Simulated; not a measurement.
# How long does PBE0 take for C7H15AlO?

C7H15AlO has 24 atoms, and is taken here with a charge of +1 and with spin multiplicity 2. A run at the PBE0-D4/def2-TZVP level (375 basis functions) finished in 1.9 min, on 4 threads of an Arm Neoverse V2. Every run below took under five minutes.

Neighbour distances: Al–C 2.00 to 2.11 Å, C–O 1.14 Å, C–C 1.53 to 1.54 Å, C–H 1.11 to 1.12 Å. Single points, run with an electronic-structure code. Settings: def2-TZVP (375 functions); unrestricted; no search from other starts. Each run used 4 threads of an Arm Neoverse V2.

| Method | Energy (hartree) | Wall time | Notes |
| --- | --- | --- | --- |
| PBE-D4 | −592.67597 | 13 s | started from an earlier run |
| CAM-B3LYP-D4 | −593.07194 | 3.1 min | started from an earlier run |
| PBE0-D4 | −592.72502 | 1.9 min |  |

No ratio to PBE-D4 is drawn for CAM-B3LYP-D4 or PBE0-D4, because of different settings or a start from an earlier run.

The PBE0-D4 run was launched with `dft run in.yaml --threads 4 --pin off --events-out ev --progress --plain --max-ram 6963MiB`.

Each time is the wall time of a single run on a host shared with other jobs, which makes it rough. The program was a development build of December 2026, and later builds may differ in speed. The results hold for the settings shown, and need not be converged.
